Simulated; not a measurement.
# CH3ClOSi at 11 levels of theory: results, times and hardware

CH3ClOSi (SMILES Cl[SiH]1CO1) has 7 atoms, and is taken here as neutral and with spin multiplicity 1. A run at the CCSD(T)/def2-TZVPP level (188 basis functions) took 56 s, on 2 threads of an Arm Neoverse V1. Every run below took under a minute.

Neighbour distances include: Si–Cl 2.03 Å, Si–O 1.64 Å, Si–C 1.79 Å, C–O 1.49 Å. Single points, computed with an electronic-structure code. Each one ran with 2 threads of an Arm Neoverse V1.

| Method | Basis | Energy (hartree) | Correlation energy (hartree) | HOMO–LUMO gap (eV) | Dipole (D) | Wall time | Notes |
| --- | --- | --- | --- | --- | --- | --- | --- |
| BLYP-D4 | def2-TZVPP (188 functions) | −864.90874 | – | 5.39 | – | 2.0 s |  |
| revPBE-D4 | def2-TZVPP (188 functions) | −864.76802 | – | 5.44 | – | 2.2 s |  |
| B97M-V | def2-TZVPP (188 functions) | −864.71856 | – | 5.94 | – | 10 s |  |
| r²SCAN-D4 | def2-TZVPP (188 functions) | −864.81853 | – | 5.95 | 1.64 | 5.5 s | also forces |
| CAM-B3LYP-D4 | def2-TZVPP (188 functions) | −864.90977 | – | 9.96 | – | 3.9 s |  |
| HSE06-D4 | def2-TZVPP (188 functions) | −864.51534 | – | 6.79 | – | 3.8 s |  |
| PBE0-D4 | def2-TZVPP (188 functions) | −864.53534 | – | 7.57 | – | 3.0 s |  |
| B2PLYP | def2-TZVPP (188 functions) | −864.59854 | – | – | – | 6.0 s | 12 frozen orbitals |
| MP2 | def2-QZVPP (344 functions) | −863.80403 | −0.76530 | – | – | 20 s | 12 frozen orbitals |
| RPA@PBE | def2-TZVPP (188 functions) | −864.10755 | −1.14868 | – | – | 4.5 s | 12 frozen orbitals |
| CCSD(T) | def2-TZVPP (188 functions) | −863.78221 | −0.77113 | – | – | 56 s | 12 frozen orbitals |

On like hardware and at like settings, B2PLYP/def2-TZVPP took about 3.0 times as long as BLYP-D4/def2-TZVPP, RPA@PBE/def2-TZVPP about 2.2 times and CCSD(T)/def2-TZVPP about 28 times. No ratio to BLYP-D4/def2-TZVPP is drawn for r²SCAN-D4/def2-TZVPP or MP2/def2-QZVPP, since the runs differ in settings.

The CCSD(T)/def2-TZVPP run was launched with `dft run in.yaml --threads 2 --pin off --events-out ev --progress --plain --max-ram 4352MiB`.

Times are wall-clock times, each measured once on a host shared with other jobs, which makes it rough. The program was a development build of December 2026, and later builds may differ in speed. Unless noted, its times include a search for a lower state from other starts. Results belong to these settings; their convergence is not shown here.
